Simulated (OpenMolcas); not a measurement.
# What PBE and B3LYP cost for CClO

CClO has 3 atoms, and is taken here with a charge of +2 and with spin multiplicity 2. A run at the B3LYP/STO-3G level (19 basis functions) took 6.3 s in OpenMolcas, on 1 thread of an Arm Neoverse V1. Every run below took under ten seconds.

Neighbour distances: C–Cl 1.53 Å, C–O 1.12 Å. Single points, run with OpenMolcas 26.06. Settings: STO-3G (19 functions); unrestricted. Each run used 1 thread of an Arm Neoverse V1.

| Method | Energy (hartree) | Wall time |
| --- | --- | --- |
| PBE | −565.48445 | 6.9 s |
| SVWN5 | −563.39103 | 6.0 s |
| r²SCAN | −565.75006 | 8.4 s |
| HF | −564.69276 | 2.0 s |
| B3LYP | −565.77781 | 6.3 s |
| M06-2X | −565.80678 | 8.4 s |
| PBE0 | −565.55191 | 6.3 s |

On like hardware and at like settings, r²SCAN took about 1.2 times as long as PBE, and PBE0 about as long. ⟨S²⟩ of the unrestricted determinant reaches 1.02, against 0.75 for a pure spin state.

The B3LYP run was launched with `pymolcas test.inp > test.log`.

Times are wall-clock times, each measured once on a host shared with other jobs, which makes it rough. The results hold for the settings shown, and need not be converged.
